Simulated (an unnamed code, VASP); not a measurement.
# RbVO3 at 5 levels of theory: results, times and hardware

The system is a crystal of composition RbVO3. A run at the HSE06 level (5 atoms, 4×4×4 k mesh) took 12 s in the unnamed code, on 4 threads of an Arm Neoverse V1.

Cell: 5 atoms, space group Pm-3m, edges of 3.856 Å, angles of 90°, 11.47 Å³ per atom. Single points with forces and stress, run with the unnamed code. Settings: no spin polarisation.

| Method | Basis | k mesh | Gap (eV) | Pressure (GPa) | Wall time | Hardware | Notes |
| --- | --- | --- | --- | --- | --- | --- | --- |
| PBE | PAW, 420 eV | 6×6×6 | 0.14 | 4.9 | 1.1 s | 2 threads, Arm Neoverse V2 | also bands on a path and fields on a grid |
| PBEsol | PAW, 420 eV | 4×4×4 | 0.07 | −2.1 | 0.66 s | 4 threads, Arm Neoverse V1 |  |
| r²SCAN | PAW, 500 eV | 6×6×6 | 0.31 | 0.0 | 2.8 s | 2 threads, Arm Neoverse V2 | also bands on a path |
| HSE06 | PAW, 420 eV | 4×4×4 | 0.99 | −3.6 | 12 s | 4 threads, Arm Neoverse V1 |  |
| PBE0 | PAW, 420 eV | 4×4×4 | 1.70 | −3.8 | 17 s | 1 × NVIDIA H100 + 2 threads, AMD EPYC 7R13 (Zen 3) | also bands on a path |

No ratio to PBE is drawn for r²SCAN, HSE06 or PBE0, since the runs differ in hardware or settings. The gap is 0.92 eV wider with HSE06 than with PBEsol.

Starting cell: 5 atoms, space group Pm-3m, edges of 4.024 Å, angles of 90°, 13.03 Å³ per atom. Relaxation of cell and atoms, run with VASP 6.6.1. Further output: populations. Settings: plane waves to 660 eV with PAW (O, Rb_sv, V_sv); a 6×6×6 k mesh; spin-polarised; r²SCAN. Result: relaxed volume 11.52 Å³/atom, gap 0.30 eV.

r²SCAN includes a first relaxation with PBE.

The HSE06 run was launched with `dft run input.yaml --threads 4 --pin off --max-ram 4608MiB --backend cpu --events-out ev --progress --plain --runs-dir out`.

Times are wall-clock times, each measured once on a shared host, where other jobs can slow it. Other jobs may have used the GPU too. The unnamed code was a development build of December 2026, and later builds may differ in speed. Gaps are read on the k mesh, which can miss the band edges. Results belong to these settings; their convergence is not shown here.
